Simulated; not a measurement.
# How long does CCSD(T) take for Si2H3O2?

Si2H3O2 has 7 atoms, and is taken here with a charge of +1 and with spin multiplicity 1. A run at the CCSD(T)/def2-TZVPP level (188 basis functions) took 48 s, on 2 threads of an Arm Neoverse V2. Every run below took under a minute.

Neighbour distances: Si–Si 2.29 Å, Si–O 1.58 to 1.66 Å, Si–H 1.47 to 1.49 Å, O–H 0.96 Å. Single points, computed with an electronic-structure code. Settings: def2-TZVPP (188 functions). Hardware for each run: 2 threads of an Arm Neoverse V2.
- PBE-D4: 2.2 s; energy −730.64925 hartree
- r²SCAN-D4: 4.7 s; energy −730.97498 hartree
- B3LYP-D4: 3.4 s; energy −731.14672 hartree
- PBE0-D4: 3.1 s; energy −730.69619 hartree, HOMO–LUMO gap 4.97 eV
- ωB97M-V: 11 s; energy −731.02139 hartree
- CCSD(T) (12 frozen orbitals): 48 s; energy −729.95250 hartree, correlation energy −0.72573 hartree

At the same numerical settings on the same kind of machine, r²SCAN-D4 took about 2.2 times as long as PBE-D4, ωB97M-V about 4.9 times and CCSD(T) about 22 times.

The CCSD(T) run was launched with `dft run in.yaml --threads 2 --pin off --events-out ev --progress --plain --max-ram 4352MiB`.

Each time is the wall time of a single run on a shared host, where other jobs can slow it. The program was a development build of December 2026, and later builds may differ in speed. Unless noted, its times include a search for a lower state from other starts. Results belong to these settings; their convergence is not shown here.
